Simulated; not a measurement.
# How long does r²SCAN take for CH3F2OSc?

CH3F2OSc has 8 atoms, and is taken here as neutral and with spin multiplicity 3, which need not be its ground state. A run at the r²SCAN-D4/def2-SVP level (102 basis functions) needed 2.9 s, on 2 threads of an Intel Xeon 6975P-C (Granite Rapids).

Neighbour distances include: Sc–F 1.81 to 1.85 Å, Sc–O 1.96 Å, Sc–C 2.89 Å, C–O 1.34 Å. Single points, computed with an electronic-structure code. Settings: unrestricted. Each one ran with 2 threads of an Intel Xeon 6975P-C (Granite Rapids).

| Method | Basis | Energy (hartree) | Wall time | Notes |
| --- | --- | --- | --- | --- |
| r²SCAN-D4 | def2-SVP (102 functions) | −1075.07974 | 2.9 s | no search from other starts |
| HF | STO-3G (41 functions) | −1061.37327 | 0.72 s |  |

No cost ratio is given, since the runs differ in settings.

The r²SCAN-D4/def2-SVP run was launched with `dft run input.yaml --threads 2 --pin off --max-ram 5220MiB --events-out events.jsonl --progress --plain --runs-dir runs`.

Each time is the wall time of a single run on a host shared with other jobs, which makes it rough. The times of the program are those of a development build of December 2026. Unless noted, its times include a search for a lower state from other starts. Results belong to these settings; their convergence is not shown here.
